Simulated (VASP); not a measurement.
# Timings for Cs2RbVF6: revPBE and r²SCAN

The system is a crystal of composition Cs2RbVF6. A run at the r²SCAN level (10 atoms, 4×4×4 k mesh) finished in 24 min in VASP, with 1 MPI rank on an AMD EPYC 7R13 (Zen 3).

Cell: 10 atoms, space group Fm-3m, edges of 6.551 Å, angles of 60°, 19.88 Å³ per atom. Single points with forces and stress, run with VASP 6.6.1. Settings: a 4×4×4 k mesh; no spin polarisation. Hardware for each run: 1 MPI rank on an AMD EPYC 7R13 (Zen 3).

| Method | Basis | Gap (eV) | Pressure (GPa) | Largest force (eV/Å) | Wall time |
| --- | --- | --- | --- | --- | --- |
| revPBE | PAW (Cs_sv, F, Rb_sv, V_sv), 600 eV | none | 2.2 | 0.511 | 5.4 min |
| r²SCAN | PAW (Cs_sv, F, Rb_sv, V_sv), 660 eV | none | −2.3 | 0.807 | 24 min |

No cost ratio is given, since the runs differ in settings. The forces show that the atoms are well away from equilibrium. The time of r²SCAN includes a first step with PBE, which took 5.4 min. A busy host probably lengthened the runs of revPBE and r²SCAN.

Each step of the r²SCAN run was launched with `mpirun -np 1 vasp_std > vasp.out`.

Times are wall-clock times, each measured once on a host shared with other jobs, which makes it rough. The results hold for the settings shown, and need not be converged.
